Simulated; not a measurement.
C3H9NOZn at 2 levels of theory: results, times and hardware

C3H9NOZn has 15 atoms, and is taken here as neutral and with spin multiplicity 1. A run at the CCSD(T)/def2-SVP level (146 basis functions) took 1.7 min, on 2 threads of an Arm Neoverse V2.

Neighbour distances include: Zn–O 2.26 Å, Zn–N 1.90 Å, Zn–C 1.92 Å, C–C 1.34 to 1.50 Å. Single points, computed with an electronic-structure code. Hardware for each run: 2 threads of an Arm Neoverse V2.

Method   Basis                       Energy (hartree)  Correlation energy (hartree)  Wall time  Notes
MP2      def2-TZVPP (345 functions)  −2027.87585       −1.83462                      19 s       10 frozen orbitals
CCSD(T)  def2-SVP (146 functions)    −2026.74379       −1.23753                      1.7 min    10 frozen orbitals

No ratio is drawn from the two times, since the runs differ in settings.

The CCSD(T)/def2-SVP run was launched with:
    dft run input.yaml --threads 2 --pin off --max-ram 6090MiB --events-out events.jsonl --progress --plain --runs-dir runs

Each time is the wall time of a single run on a host shared with other jobs, which makes it rough. The times of the program are those of a development build of December 2026. Unless noted, its times include a search for a lower state from other starts. The results hold for the settings shown, and need not be converged.
